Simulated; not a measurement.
# The cost of calculations on Ga2SiNH2Cl

Ga2SiNH2Cl has 7 atoms, and is taken here as neutral and with spin multiplicity 1. A run at the CCSD(T)/def2-SVP level (124 basis functions) needed 12 s, on 2 threads of an Intel Xeon 6975P-C (Granite Rapids). Every run below took under a minute.

Neighbour distances: Ga–N 1.92 to 1.98 Å, Si–Cl 2.13 Å, Si–N 1.72 Å, Si–H 1.49 Å. Single points, run with an electronic-structure code. Hardware for each run: 2 threads of an Intel Xeon 6975P-C (Granite Rapids).
- PBE0 (def2-TZVPD, 252 functions; also forces): 10 s; energy −4654.67979 hartree, HOMO–LUMO gap 4.54 eV, dipole 1.98 D
- MP2 (def2-TZVPP, 239 functions; 29 frozen orbitals): 7.2 s; energy −4651.63895 hartree, correlation energy −0.92002 hartree
- CCSD(T) (def2-SVP, 124 functions; 29 frozen orbitals): 12 s; energy −4650.71776 hartree, correlation energy −0.82556 hartree

No ratio to PBE0/def2-TZVPD is drawn for MP2/def2-TZVPP or CCSD(T)/def2-SVP, since the runs differ in settings.

The CCSD(T)/def2-SVP run was launched with `dft run input.yaml --threads 2 --pin off --max-ram 4350MiB --events-out events.jsonl --progress --plain --runs-dir runs`.

Each time is the wall time of a single run on a host shared with other jobs, which makes it rough. The times of the program are those of a development build of December 2026. Unless noted, its times include a search for a lower state from other starts. Results belong to these settings; their convergence is not shown here.
